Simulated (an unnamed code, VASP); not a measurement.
# Timings for Mn3Zn: r²SCAN

The system is a crystal of composition Mn3Zn. A run at the r²SCAN level (4 atoms, 2×2×2 k mesh) finished in 5.6 s in the unnamed code, on 1 thread of an Arm Neoverse N1.

Cell: 4 atoms, space group I4/mmm, edges of 4.557 Å, angles of 134.7°, 134.7° and 66°, 11.76 Å³ per atom. Single point with forces and stress, computed with VASP 6.6.1. Settings: plane waves to 500 eV with PAW (Mn_pv, Zn); a 16×16×16 k mesh; no spin polarisation; PBE. Result: no gap, pressure −6.6 GPa.

Another cell: 4 atoms, space group I4/mmm, edges of 4.342 Å, angles of 134.7°, 134.7° and 66°, 10.18 Å³ per atom. Single point with forces and stress, run with the unnamed code. Settings: plane waves to 500 eV with PAW; a 2×2×2 k mesh; no spin polarisation. r²SCAN took 5.6 s on 1 thread of an Arm Neoverse N1. Result: no gap, pressure 30.9 GPa.

The r²SCAN run was launched with `dft run input.yaml --threads 1 --pin off --max-ram 2048MiB --backend cpu --events-out ev --progress --plain --runs-dir out`.

Times are wall-clock times, each measured once on a shared host, where other jobs can slow it. The unnamed code was a development build of December 2026, and later builds may differ in speed. The 2×2×2 mesh is coarse, and a denser one would cost more. Results belong to these settings; their convergence is not shown here.
